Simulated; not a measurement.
# What PBE and CCSD(T) cost for C4H18Ge2Si7

C4H18Ge2Si7 has 31 atoms, and is taken here as neutral and with spin multiplicity 1. A run at the CCSD(T)/def2-SVP level (279 basis functions) took 14 s, on one NVIDIA H100 GPU and 11 threads of an AMD EPYC 7R13 (Zen 3).

Neighbour distances include: Ge–Ge 2.51 Å, Ge–Si 2.39 to 2.40 Å, Ge–C 2.05 Å, Si–Si 2.35 Å. Single points, run with an electronic-structure code. Each run used one NVIDIA H100 GPU and 11 threads of an AMD EPYC 7R13 (Zen 3).

| Method | Basis | Energy (hartree) | Dipole (D) | Wall time | Notes |
| --- | --- | --- | --- | --- | --- |
| LDA | def2-TZVPP | −6327.97347 | 0.72 | 3.6 s | also forces |
| PBE-D4 | def2-TZVPP | −6342.05789 | 0.90 | 3.7 s | also forces |
| B97M-V | def2-TZVPP | −6342.62055 | 1.13 | 5.4 s | also forces |
| r²SCAN-D4 | def2-TZVPP | −6343.62197 | 0.82 | 4.1 s | also forces |
| B3LYP-D4 | def2-TZVPP | −6344.20403 | 0.75 | 4.5 s | also forces |
| PBE0-D4 | def2-TZVPP | −6342.38734 | 0.77 | 4.5 s | also forces |
| ωB97M-V | def2-TZVPP | −6343.41181 | 0.63 | 6.7 s | also forces |
| B2PLYP | def2-TZVPP | −6342.13986 | – | 5.8 s |  |
| MP2 | def2-TZVPP | −6337.38917 | – | 4.7 s |  |
| CCSD(T) | def2-SVP (279 functions) | −6335.85581 | – | 14 s |  |

No ratio to PBE-D4/def2-TZVPP is drawn for the higher levels, because of different settings or a GPU on a shared host.

Times are wall-clock times, each measured once on a host shared with other jobs, which makes it rough. Other jobs may have used the GPU too. The times of the program are those of a development build of December 2026. Unless noted, its times include a search for a lower state from other starts. The results hold for the settings shown, and need not be converged.
